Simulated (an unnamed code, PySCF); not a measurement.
# How long does CCSD(T) take for C6H21N3SSi2?

C6H21N3SSi2 has 33 atoms, and is taken here as neutral and with spin multiplicity 1. A run at the CCSD(T)/def2-SVP level (285 basis functions) took 8.1 s in the unnamed code, on one NVIDIA H100 GPU and 2 threads of an AMD EPYC 7R13 (Zen 3), building on an earlier run.

Neighbour distances include: Si–S 2.15 to 2.18 Å, Si–N 1.73 to 1.74 Å, C–N 1.45 Å, Si–H 1.49 Å. Single points, computed with the unnamed code. Settings: no search from other starts. Each one ran with one NVIDIA H100 GPU and 2 threads of an AMD EPYC 7R13 (Zen 3).

| Method | Basis | Energy (hartree) | Correlation energy (hartree) | HOMO–LUMO gap (eV) | Dipole (D) | Wall time | Notes |
| --- | --- | --- | --- | --- | --- | --- | --- |
| PBE-D4 | def2-SVP (285 functions) | −1381.22973 | – | 4.64 | – | 1.9 s | started from an earlier run |
| r²SCAN-D4 | def2-TZVP (516 functions) | −1382.69578 | – | 5.03 | 2.34 | 4.5 s | density fitting; started from an earlier run; also forces |
| HF | STO-3G (93 functions) | −1362.38606 | – | 17.08 | – | 1.2 s |  |
| HSE06-D4 | def2-TZVP (516 functions) | −1382.12261 | – | 5.79 | – | 3.2 s | density fitting; started from an earlier run |
| PBE0-D4 | def2-SVP (285 functions) | −1381.38835 | – | 6.86 | – | 2.0 s | started from an earlier run |
| PBE0-DH | 6-31++G** (354 functions) | −1381.84097 | – | – | – | 13 s | 24 frozen orbitals; also forces |
| MP2 | def2-TZVP (516 functions) | −1380.52478 | −2.06532 | – | – | 3.3 s | 24 frozen orbitals; started from an earlier run |
| RPA@PBE | def2-TZVP (516 functions) | −1381.75837 | −3.44082 | – | – | 6.0 s | 24 frozen orbitals; started from an earlier run |
| CCSD(T) | def2-SVP (285 functions) | −1379.58791 | −1.91084 | – | – | 8.1 s | 24 frozen orbitals; started from an earlier run |

No ratio to PBE-D4/def2-SVP is drawn for the higher levels, because of different settings or a start from an earlier run.

Another geometry was used too. Neighbour distances include: Si–S 2.14 to 2.17 Å, Si–N 1.72 to 1.73 Å, C–N 1.44 Å, Si–H 1.49 Å. NMR calculations, computed with PySCF 2.14.0 (with in-house routines). Settings: pcSseg-1 (330 functions); density fitting. Hardware for each run: 2 threads of an AMD EPYC 7R43 (Zen 3).

| Method | Mean C shielding (ppm) | Mean H shielding (ppm) | HOMO–LUMO gap (eV) | Notes |
| --- | --- | --- | --- | --- |
| KT2 | 143.8 | 28.34 | 4.45 |  |
| PBE0 | 146.4 | 28.57 | 6.64 | also field gradients and fields on a grid |

The CCSD(T)/def2-SVP run was launched with `dft run in.yaml --threads 2 --pin off --events-out ev --progress --plain --max-ram 22528MiB --backend cuda --devices 0, --max-vram 18GiB`.

Each time is the wall time of a single run on a shared host, where other jobs can slow it. Other jobs may have used the GPU too. The times of the unnamed code are those of a development build of December 2026. Results belong to these settings; their convergence is not shown here.
